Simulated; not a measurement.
# What PBE and CCSD(T) cost for BSiNH6O

BSiNH6O has 10 atoms, and is taken here with a charge of +1 and with spin multiplicity 2. A run at the CCSD(T)/def2-TZVPP level (219 basis functions) finished in 10 s, on one NVIDIA H100 GPU and 2 threads of an AMD EPYC 7R13 (Zen 3).

Neighbour distances include: Si–O 1.64 Å, B–O 1.37 Å, B–N 1.40 Å, Si–H 1.48 to 1.49 Å. Single points, run with an electronic-structure code. Settings: unrestricted.

| Method | Basis | Energy (hartree) | Correlation energy (hartree) | Wall time | Hardware | Notes |
| --- | --- | --- | --- | --- | --- | --- |
| PBE-D4 | def2-TZVPP (219 functions) | −447.42628 | – | 8.0 s | 2 threads, AMD EPYC 7R13 (Zen 3) |  |
| r²SCAN-D4 | def2-TZVPP (219 functions) | −447.65685 | – | 13 s | 2 threads, AMD EPYC 7R13 (Zen 3) |  |
| B3LYP-D4 | def2-TZVPP (219 functions) | −447.80555 | – | 9.5 s | 2 threads, AMD EPYC 7R13 (Zen 3) |  |
| PBE0-D4 | def2-TZVPP (219 functions) | −447.45660 | – | 7.0 s | 2 threads, AMD EPYC 7R13 (Zen 3) |  |
| ωB97M-V | def2-TZVPP (219 functions) | −447.66292 | – | 46 s | 2 threads, AMD EPYC 7R13 (Zen 3) |  |
| B2PLYP | def2-TZVPP (219 functions) | −447.51574 | – | 20 s | 2 threads, AMD EPYC 7R13 (Zen 3) | 8 frozen orbitals |
| MP2 | def2-QZVPP (421 functions) | −446.98974 | −0.66558 | 9.5 s | 1 × NVIDIA H100 + 2 threads, AMD EPYC 7R13 (Zen 3) | 8 frozen orbitals |
| CCSD(T) | def2-TZVPP (219 functions) | −446.99782 | −0.69095 | 10 s | 1 × NVIDIA H100 + 2 threads, AMD EPYC 7R13 (Zen 3) | 8 frozen orbitals |

No ratio to PBE-D4/def2-TZVPP is drawn for the higher levels, because of different hardware or settings or searches for a lower state.

The CCSD(T)/def2-TZVPP run was launched with `dft run in.yaml --threads 2 --pin off --events-out ev --progress --plain --max-ram 22528MiB --backend cuda --devices 0, --max-vram 18GiB`.

Each time is the wall time of a single run on a host shared with other jobs, which makes it rough. Other jobs may have used the GPU too. The times of the program are those of a development build of December 2026. Unless noted, its times include a search for a lower state from other starts. The results hold for the settings shown, and need not be converged.
